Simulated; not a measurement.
# GeSi2H: results and run times by method

GeSi2H has 4 atoms, and is taken here with a charge of +1 and with spin multiplicity 5, which need not be its ground state. A run at the CCSDT(Q)/cc-pVDZ level (68 basis functions) finished in 3.8 min, on 1 thread of an Intel Xeon at 2.5 GHz. Every run below took under five minutes.

Neighbour distances: Ge–Si 2.34 Å, Si–Si 2.24 Å, Si–H 1.65 Å. Single points, computed with an electronic-structure code. Settings: cc-pVDZ (68 functions). Each run used 1 thread of an Intel Xeon at 2.5 GHz.

| Method | Energy (hartree) | Correlation energy (hartree) | Wall time | Notes |
| --- | --- | --- | --- | --- |
| LDA | −2650.63999 | – | 3.1 s | unrestricted |
| PBE | −2655.52235 | – | 5.5 s | unrestricted |
| r²SCAN | −2656.05476 | – | 12 s | unrestricted |
| HF | −2653.37894 | – | 15 s | unrestricted |
| B3LYP | −2656.19848 | – | 8.0 s | unrestricted |
| PBE0 | −2655.61611 | – | 8.5 s | unrestricted |
| ωB97M-V | −2655.95741 | – | 36 s | unrestricted |
| B2PLYP | −2655.44807 | – | 12 s | 24 frozen orbitals; unrestricted |
| MP2 | −2671.78612 | −0.21278 | 18 s | 24 frozen orbitals; restricted open-shell; scalar-relativistic |
| RPA@PBE | −2653.75068 | −0.40967 | 8.5 s | 24 frozen orbitals; unrestricted |
| CCSD(T) | −2653.63756 | −0.25862 | 37 s | 24 frozen orbitals; unrestricted |
| CCSDT(Q) | −2653.64193 | −0.26299 | 3.8 min | 24 frozen orbitals; unrestricted |

No ratio to PBE is drawn for the higher levels, because of different settings or searches for a lower state. CCSDT(Q) lies 4.37 millihartree below CCSD(T). The T1 diagnostic reaches 0.048, so coupled cluster is less dependable here than usual.

The CCSDT(Q) run was launched with `dft run in.yaml --threads 1 --pin off --events-out ev --progress --plain --max-ram 2393MiB`.

Times are wall-clock times, each measured once on a host shared with other jobs, which makes it rough. The times of the program are those of a development build of December 2026. Unless noted, its times include a search for a lower state from other starts. The results hold for the settings shown, and need not be converged.
